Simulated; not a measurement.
# What PBE and SC-NEVPT2 cost for CHGaGe

CHGaGe has 4 atoms, and is taken here as neutral and with spin multiplicity 3, which need not be its ground state. A run at the SC-NEVPT2(10,10)/cc-pVDZ level (73 basis functions) finished in 3.3 min, on 1 thread of an Arm Neoverse N1. Every run below took under five minutes.

Neighbour distances: Ga–Ge 3.01 Å, Ge–C 1.77 Å, Ga–C 1.77 Å, Ga–H 1.54 Å. Single points, computed with an electronic-structure code. Settings: cc-pVDZ (73 functions). Each one ran with 1 thread of an Arm Neoverse N1.

| Method | Energy (hartree) | Correlation energy (hartree) | Dipole (D) | Wall time | Notes |
| --- | --- | --- | --- | --- | --- |
| LDA | −4033.75665 | – | – | 34 s | unrestricted |
| PBE | −4039.65245 | – | – | 72 s | unrestricted |
| r²SCAN | −4040.26085 | – | 2.19 | 3.3 min | unrestricted; also forces |
| HF | −4036.81951 | – | – | 59 s | unrestricted |
| B3LYP | −4040.40071 | – | – | 76 s | unrestricted |
| PBE0 | −4039.74174 | – | 2.48 | 53 s | unrestricted; also forces |
| ωB97M-V | −4040.07009 | – | 2.55 | 3.0 min | unrestricted; also forces |
| B2PLYP | −4039.42513 | – | – | 72 s | 29 frozen orbitals; unrestricted |
| RPA@PBE | −4037.19298 | −0.43391 | – | 68 s | 29 frozen orbitals; unrestricted |
| SC-NEVPT2(10,10) | −4037.04907 | – | – | 3.3 min | frozen core; restricted open-shell |

No ratio to PBE is drawn for the higher levels, because of different settings or searches for a lower state.

The SC-NEVPT2(10,10) run was launched with `dft run in.yaml --threads 1 --pin off --events-out ev --progress --plain --max-ram 2393MiB`.

Times are wall-clock times, each measured once on a host shared with other jobs, which makes it rough. The times of the program are those of a development build of December 2026. Unless noted, its times include a search for a lower state from other starts. Results belong to these settings; their convergence is not shown here.
